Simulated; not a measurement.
How long does r²SCAN take for C5H12Be?

C5H12Be (SMILES [BeH][CH](CC)CC) has 18 atoms, and is taken here as neutral and with spin multiplicity 1. A run at the r²SCAN-D4/def2-SVP level (139 basis functions) finished in 3.6 s, on 2 threads of an Arm Neoverse V1. Every run below took under ten seconds.

Neighbour distances: C–C 1.52 to 1.54 Å, Be–C 1.74 Å, C–H 1.09 to 1.10 Å, Be–H 1.28 Å. Single points, run with an electronic-structure code. Each one ran with 2 threads of an Arm Neoverse V1.

Method     Basis                     Energy (hartree)  Wall time  Notes
r²SCAN-D4  def2-SVP (139 functions)  −212.17676        3.6 s      no search from other starts
HF         STO-3G (42 functions)     −208.46000        0.28 s

No cost ratio is given, since the runs differ in settings.

The r²SCAN-D4/def2-SVP run was launched with:
    dft run input.yaml --threads 2 --pin off --max-ram 4350MiB --events-out events.jsonl --progress --plain --runs-dir runs

Times are wall-clock times, each measured once on a host shared with other jobs, which makes it rough. The program was a development build of December 2026, and later builds may differ in speed. Unless noted, its times include a search for a lower state from other starts. Results belong to these settings; their convergence is not shown here.
